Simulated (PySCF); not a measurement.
# Timings for C5H8O: KT2, PBE0 and more

C5H8O (SMILES C#CCCOC) has 14 atoms, and is taken here as neutral and with spin multiplicity 1. An NMR calculation at the PBE0/pcSseg-1 level (142 basis functions) needed 12 s in PySCF, on 1 thread of an Arm Neoverse V2.

Neighbour distances: C–O 1.40 to 1.41 Å, C–C 1.20 to 1.53 Å, C–H 1.05 to 1.10 Å. NMR calculations, run with PySCF 2.14.0 (with in-house routines). Settings: density fitting. Each run used 1 thread of an Arm Neoverse V2.
- KT2 (6-31G-J, 104 functions; continuum solvent, cyclohexane): 7.2 s; mean C shielding 135.3 ppm, mean H shielding 29.77 ppm, HOMO–LUMO gap 6.44 eV
- PBE0 (pcSseg-1, 142 functions; also field gradients): 12 s; mean C shielding 122.6 ppm, mean H shielding 28.70 ppm, HOMO–LUMO gap 8.75 eV
- X3LYP (pcSseg-1, 142 functions; continuum solvent, cyclohexane): 12 s; mean C shielding 117.6 ppm, mean H shielding 28.72 ppm, HOMO–LUMO gap 8.36 eV

No ratio to KT2/6-31G-J is drawn for PBE0/pcSseg-1 or X3LYP/pcSseg-1, since the runs differ in settings.

Each time is the wall time of a single run on a host shared with other jobs, which makes it rough. The results hold for the settings shown, and need not be converged.
